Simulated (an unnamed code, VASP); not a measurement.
# SbAs: results and run times by method

The system is a crystal of composition SbAs. A run at the G₀W₀@PBE level (2 atoms, 4×4×4 k mesh) needed 12 min in the unnamed code, on 4 threads of an Intel Xeon at 2.5 GHz (Skylake/Cascade Lake).

Cell: 2 atoms, space group R3m, edges of 4.396 Å, angles of 55.1°, 26.60 Å³ per atom. Single points, computed with the unnamed code. Settings: no spin polarisation.

| Method | Basis | k mesh | Gap (eV) | Pressure (GPa) | Largest force (eV/Å) | Wall time | Hardware | Notes |
| --- | --- | --- | --- | --- | --- | --- | --- | --- |
| PBE | PAW, 420 eV | 4×4×4 | 0.23 | 0.8 | 0.068 | 0.74 s | 2 threads, Intel Xeon at 2.6 GHz (Ice Lake) | also forces and stress |
| r²SCAN | PAW, 500 eV | 8×8×8 | none | −0.2 | 0.063 | 35 s | 2 threads, Intel Xeon at 2.5 GHz (Skylake/Cascade Lake) | also forces, stress, bands on a path and band characters |
| HF | PAW, 420 eV | 4×4×4 | 2.47 | 2.8 | 1.249 | 6.0 min | 2 threads, Intel Xeon at 2.5 GHz (Skylake/Cascade Lake) | also forces, stress, bands on a path and fields on a grid |
| B3LYP | PAW, 420 eV | 4×4×4 | none | 2.9 | 0.383 | 5.0 min | 2 threads, Intel Xeon at 2.5 GHz (Skylake/Cascade Lake) | also forces, stress and bands on a path |
| HSE06 | PAW, 420 eV | 6×6×6 | none | −1.2 | 0.162 | 77 s | 1 × NVIDIA H100 + 2 threads, AMD EPYC 7R13 (Zen 3) | also forces, stress and bands on a path |
| PBE0 | PAW, 420 eV | 4×4×4 | none | −1.3 | 0.416 | 4.9 min | 2 threads, Intel Xeon at 2.5 GHz (Skylake/Cascade Lake) | also forces, stress and bands on a path |
| PBEsol0 | PAW, 420 eV | 4×4×4 | none | −3.2 | 0.466 | 4.9 min | 2 threads, Intel Xeon at 2.5 GHz (Skylake/Cascade Lake) | also forces, stress, bands on a path and fields on a grid |
| G₀W₀@PBE | PAW, 500 eV | 4×4×4 | 0.15 | – | – | 12 min | 4 threads, Intel Xeon at 2.5 GHz (Skylake/Cascade Lake) | 332 empty bands; screening to 300 eV; contour deformation |

At the same numerical settings on the same kind of machine, PBEsol0 took about 0.82 times as long as HF. A ratio under one can come from fewer iterations or a quieter host. No ratio to HF is drawn for the other higher levels, since the runs differ in hardware or settings. B3LYP gives no gap where PBE gives 0.23 eV. The 0.15 eV of G₀W₀@PBE is a quasiparticle gap; its starting point has 0.23 eV.

The starting cell is the same as above. Relaxations of cell and atoms, run with the unnamed code. Settings: no spin polarisation.

| Method | Basis | k mesh | Relaxed volume (Å³/atom) | Gap (eV) | Wall time | Hardware |
| --- | --- | --- | --- | --- | --- | --- |
| PBE-D4 | PAW, 420 eV | 8×8×8 | 25.03 | none | 34 s | 2 threads, Intel Xeon at 2.5 GHz (Skylake/Cascade Lake) |
| r²SCAN-D4 | PAW, 500 eV | 8×8×8 | 25.99 | none | 42 s | 2 threads, Arm Neoverse V2 |
| HSE06 | PAW, 420 eV | 4×4×4 | 25.94 | 0.26 | 3.3 min | 2 threads, Intel Xeon at 2.5 GHz (Skylake/Cascade Lake) |

No ratio to PBE-D4 is drawn for r²SCAN-D4 or HSE06, since the runs differ in hardware or settings.

The cell is the same as at the start above. Single points with forces and stress, computed with VASP 6.6.1. Settings: no spin polarisation.

| Method | Basis | k mesh | Gap (eV) | Pressure (GPa) | Largest force (eV/Å) | Hardware | Notes |
| --- | --- | --- | --- | --- | --- | --- | --- |
| PBEsol | PAW (As, Sb), 500 eV | 10×10×10 | none | −1.5 | 0.169 | 1 MPI rank, Intel Xeon (Emerald Rapids) | also fields on a grid |
| r²SCAN | PAW (As, Sb), 550 eV | 8×8×8 | none | −0.1 | 0.016 | 1 MPI rank, Intel Xeon Platinum 8375C (Ice Lake) |  |
| r²SCAN50 | PAW (As, Sb), 440 eV | 4×4×4 | 1.64 | −6.0 | 1.078 | 1 MPI rank, AMD EPYC 7R13 (Zen 3) | also fields on a grid |

The G₀W₀@PBE run was launched with `dft run input.yaml --threads 4 --pin off --max-ram 14336MiB --backend cpu --events-out ev --progress --plain --runs-dir out`.

Times are wall-clock times, each measured once on a shared host, where other jobs can slow it. Other jobs may have used the GPU too. The unnamed code was a development build of December 2026, and later builds may differ in speed. Gaps are read on the k mesh, which can miss the band edges. The 4×4×4 mesh is coarse, and a denser one would cost more. The results hold for the settings shown, and need not be converged.
